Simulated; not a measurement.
# What PBE and MP2 cost for C5HN

C5HN (SMILES C#CC#CC#[N+]) has 7 atoms, and is taken here with a charge of +1 and with spin multiplicity 2. A geometry optimisation at the MP2/def2-TZVPP level (200 basis functions) needed 7.0 min, on 2 threads of an Intel Xeon Platinum 8375C (Ice Lake). Every run below took under ten minutes.

Neighbour distances at the start: C–N 1.19 Å, C–C 1.25 to 1.35 Å, C–H 1.09 Å. Geometry optimisations, run with an electronic-structure code. Settings: unrestricted.

| Method | Basis | Energy (hartree) | Wall time | Hardware | Notes |
| --- | --- | --- | --- | --- | --- |
| PBE-D4 | def2-SVP (89 functions) | −244.89314 | 17 s | 2 threads, Intel Xeon Platinum 8375C (Ice Lake) |  |
| r²SCAN-D4 | def2-TZVPP (200 functions) | −245.31171 | 36 s | 4 threads, Arm Neoverse V2 |  |
| HF | 6-31G* (92 functions) | −243.89854 | 42 s | 2 threads, Intel Xeon Platinum 8375C (Ice Lake) |  |
| B3LYP-D4 | def2-TZVPP (200 functions) | −245.46162 | 25 s | 4 threads, Arm Neoverse V2 |  |
| PBE0-D4 | def2-TZVPP (200 functions) | −245.14635 | 58 s | 2 threads, Intel Xeon Platinum 8375C (Ice Lake) |  |
| B2PLYP | def2-TZVPP (200 functions) | −245.24836 | 2.3 min | 4 threads, Arm Neoverse V1 | 6 frozen orbitals |

No ratio to PBE-D4/def2-SVP is drawn for the higher levels, since the runs differ in hardware or settings. ⟨S²⟩ of the unrestricted determinant reaches 1.88, against 0.75 for a pure spin state.

Neighbour distances at the start: C–N 1.17 Å, C–C 1.23 to 1.34 Å, C–H 1.07 Å. Geometry optimisation, computed with an electronic-structure code. Settings: def2-TZVPP (200 functions); unrestricted. MP2 (6 frozen orbitals) took 7.0 min on 2 threads of an Intel Xeon Platinum 8375C (Ice Lake). Result: energy −244.79574 hartree, correlation energy −0.82843 hartree.

⟨S²⟩ of the unrestricted determinant reaches 1.07, against 0.75 for a pure spin state.

The MP2/def2-TZVPP run was launched with `dft run input.yaml --threads 2 --pin off --max-ram 5120MiB --backend cpu --events-out ev --progress --plain --runs-dir out`.

Times are wall-clock times, each measured once on a host shared with other jobs, which makes it rough. The times of the program are those of a development build of December 2026. Unless noted, its times include a search for a lower state from other starts. Results belong to these settings; their convergence is not shown here.
